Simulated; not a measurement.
# CHNSi2: results and run times by method

CHNSi2 (SMILES [Si]#C[N+]#[SiH]) has 5 atoms, and is taken here with a charge of +1 and with spin multiplicity 2. A run at the r²SCAN-D4/def2-SVP level (69 basis functions) finished in 8.5 s, on 1 thread of an Intel Xeon at 2.5 GHz (Skylake/Cascade Lake). Every run below took under ten seconds.

Neighbour distances: Si–N 1.69 Å, Si–C 1.81 Å, C–N 1.21 Å, Si–H 1.46 Å. Single points, run with an electronic-structure code. Settings: unrestricted. Each run used 1 thread of an Intel Xeon at 2.5 GHz (Skylake/Cascade Lake).
- r²SCAN-D4 (def2-SVP, 69 functions; no search from other starts): 8.5 s; energy −671.68630 hartree
- HF (STO-3G, 29 functions): 9.6 s; energy −662.67528 hartree

No cost ratio is given, since the runs differ in settings. ⟨S²⟩ of the unrestricted determinant reaches 1.06, against 0.75 for a pure spin state. A busy host probably lengthened the run of HF/STO-3G.

The r²SCAN-D4/def2-SVP run was launched with `dft run input.yaml --threads 1 --pin off --max-ram 2610MiB --events-out events.jsonl --progress --plain --runs-dir runs`.

Times are wall-clock times, each measured once on a host shared with other jobs, which makes it rough. The program was a development build of December 2026, and later builds may differ in speed. Unless noted, its times include a search for a lower state from other starts. Results belong to these settings; their convergence is not shown here.
